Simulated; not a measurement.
# Timings for Cd2BiF: PBE and r²SCAN

The system is a periodic cell of composition Cd2BiF. A run at the r²SCAN level (4 atoms, 10×8×6 k mesh) took 2.6 min, on 1 thread of an Arm Neoverse V2. Every run below took under five minutes.

Cell: 4 atoms, edges of 3.692, 4.563 and 6.860 Å, angles of 90°, 90.1° and 90°, 28.89 Å³ per atom. Single points with forces and stress, computed with an electronic-structure code. Settings: a 10×8×6 k mesh; no spin polarisation. Each run used 1 thread of an Arm Neoverse V2.
- PBE (plane waves to 420 eV with PAW; also bands on a path, DOS, Bader charges, populations and fields on a grid): 4.5 min; no gap, pressure 0.0 GPa, largest force 0.006 eV/Å
- r²SCAN (plane waves to 500 eV with PAW): 2.6 min; no gap, pressure −1.7 GPa, largest force 0.105 eV/Å

No ratio is drawn from the two times, since the runs differ in settings.

The r²SCAN run was launched with `dft run input.yaml --threads 1 --pin off --max-ram 2560MiB --backend cpu --events-out ev --progress --plain --runs-dir out`.

Each time is the wall time of a single run on a host shared with other jobs, which makes it rough. The program was a development build of December 2026, and later builds may differ in speed. The results hold for the settings shown, and need not be converged.
